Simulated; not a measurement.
Timings for C4H3BrFN: r²SCAN, CCSD(T) and more

C4H3BrFN (SMILES Fc1ccc(Br)[nH]1) has 10 atoms, and is taken here as neutral and with spin multiplicity 1. A run at the CCSD(T)/def2-SVP level (131 basis functions) took 41 s, on 2 threads of an Arm Neoverse V2.

Neighbour distances include: C–Br 1.87 Å, C–F 1.33 Å, C–N 1.37 to 1.38 Å, C–C 1.37 to 1.43 Å. Single points, run with an electronic-structure code. Each run used 2 threads of an Arm Neoverse V2.

Method   Basis                       Energy (hartree)  Correlation energy (hartree)  Wall time  Notes
MP2      def2-TZVPP (276 functions)  −2880.96053       −1.35410                      12 s       15 frozen orbitals
CCSD(T)  def2-SVP (131 functions)    −2880.09233       −1.15733                      41 s       15 frozen orbitals

No cost ratio is given, since the runs differ in settings.

Another geometry was used too. Neighbour distances include: C–Br 1.87 Å, C–F 1.33 Å, C–N 1.36 to 1.37 Å, C–C 1.36 to 1.41 Å. Single point, run with an electronic-structure code. Settings: def2-SVP (131 functions); no search from other starts. r²SCAN-D4 took 3.0 s on 2 threads of an Arm Neoverse V2. Result: energy −2882.24862 hartree, HOMO–LUMO gap 4.67 eV.

The CCSD(T)/def2-SVP run was launched with:
    dft run input.yaml --threads 2 --pin off --max-ram 5220MiB --events-out events.jsonl --progress --plain --runs-dir runs

Each time is the wall time of a single run on a host shared with other jobs, which makes it rough. The times of the program are those of a development build of December 2026. Unless noted, its times include a search for a lower state from other starts. Results belong to these settings; their convergence is not shown here.
